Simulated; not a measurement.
# How long does PBE0 take for C5H4N2?

C5H4N2 (SMILES C#Cc1cnc[nH]1) has 11 atoms, and is taken here as neutral and with spin multiplicity 3, which need not be its ground state. A run at the PBE0/def2-SVPD level (172 basis functions) took 13 s, on 2 threads of an Intel Xeon at 2.7 GHz.

Neighbour distances: C–N 1.31 to 1.38 Å, C–C 1.21 to 1.41 Å, N–H 1.01 Å, C–H 1.07 to 1.09 Å. Single point, run with an electronic-structure code. Settings: def2-SVPD (172 functions); unrestricted. PBE0 took 13 s on 2 threads of an Intel Xeon at 2.7 GHz. Result: energy −301.68082 hartree.

Another geometry was used too. Neighbour distances: C–N 1.30 to 1.38 Å, C–C 1.20 to 1.40 Å, N–H 1.01 Å, C–H 1.05 to 1.07 Å. Single point, run with an electronic-structure code. Settings: def2-SVP (118 functions); unrestricted; no search from other starts. r²SCAN-D4 took 5.4 s on 2 threads of an Intel Xeon at 2.7 GHz. Result: energy −301.84236 hartree.

The PBE0/def2-SVPD run was launched with `dft run input.yaml --threads 2 --pin off --max-ram 5220MiB --events-out events.jsonl --progress --plain --runs-dir runs`.

Times are wall-clock times, each measured once on a host shared with other jobs, which makes it rough. The program was a development build of December 2026, and later builds may differ in speed. Unless noted, its times include a search for a lower state from other starts. Results belong to these settings; their convergence is not shown here.
